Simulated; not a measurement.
# The cost of calculations on Zn15GeO16

The system is a supercell of composition Zn15GeO16 with a charge of +2 per cell. A run at the HSE06 level (32 atoms, 1×1×1 shifted k mesh) needed 29 s, on 8 threads of an Intel Xeon Platinum 8259CL (Cascade Lake), building on an earlier run. Every run below took under a minute.

Cell: 32 atoms, edges of 6.560, 6.560 and 10.588 Å, angles of 90°, 90° and 120°, 12.33 Å³ per atom. Single points with forces, computed with an electronic-structure code. Settings: a 1×1×1 shifted k mesh; no spin polarisation. Each one ran with 8 threads of an Intel Xeon Platinum 8259CL (Cascade Lake).

| Method | Basis | Gap (eV) | Largest force (eV/Å) | Wall time | Notes |
| --- | --- | --- | --- | --- | --- |
| PBE | PAW (an earlier set), 550 eV | 2.85 | 0.021 | 4.4 s |  |
| r²SCAN | PAW (an earlier set), 500 eV | 3.26 | 0.400 | 5.8 s |  |
| HSE06 | PAW (an earlier set), 420 eV | 4.64 | 0.606 | 29 s | started from an earlier run; also populations and analysis of states |

No ratio to PBE is drawn for r²SCAN or HSE06, since the runs differ in settings. At one k point in this cell, the results of HSE06 may be off.

The HSE06 run was launched with `dft run input.yaml --threads 8 --pin off --max-ram 18841MiB --backend cpu --events-out ev --progress --plain --runs-dir out`.

Each time is the wall time of a single run on a host shared with other jobs, which makes it rough. The program was a development build of December 2026, and later builds may differ in speed. Gaps lie between the cell's highest filled and lowest empty level on the k mesh. The 1×1×1 mesh is coarse, and a denser one would cost more. The results hold for the settings shown, and need not be converged.
